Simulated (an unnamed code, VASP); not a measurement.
# How long does HSE06 take for Si15S?

The system is a supercell of composition Si15S. A relaxation of the atoms at the HSE06 level (16 atoms, 2×2×2 k mesh) took 7.4 min in the unnamed code, on 8 threads of an AMD EPYC (Zen 3).

Starting cell: 16 atoms, edges of 7.694 Å, angles of 60°, 20.13 Å³ per atom. Relaxation of the atoms, run with the unnamed code. Further output: fields on a grid. Settings: plane waves to 420 eV with PAW; a 2×2×2 k mesh; no spin polarisation. HSE06 took 7.4 min on 8 threads of an AMD EPYC (Zen 3). Result: gap 0.22 eV.

Another structure of this composition, at the start: 16 atoms, edges of 7.736 Å, angles of 60°, 20.46 Å³ per atom. Relaxation of the atoms, computed with VASP 6.6.1. Settings: plane waves to 450 eV with PAW (S, Si); a 2×2×2 k mesh; no spin polarisation; PBE. Result: gap 0.07 eV.

The HSE06 run was launched with `dft run input.yaml --threads 8 --pin off --max-ram 20480MiB --backend cpu --events-out ev --progress --plain --runs-dir out`.

Times are wall-clock times, each measured once on a shared host, where other jobs can slow it. The unnamed code was a development build of December 2026, and later builds may differ in speed. Gaps lie between the cell's highest filled and lowest empty level on the k mesh. Results belong to these settings; their convergence is not shown here.
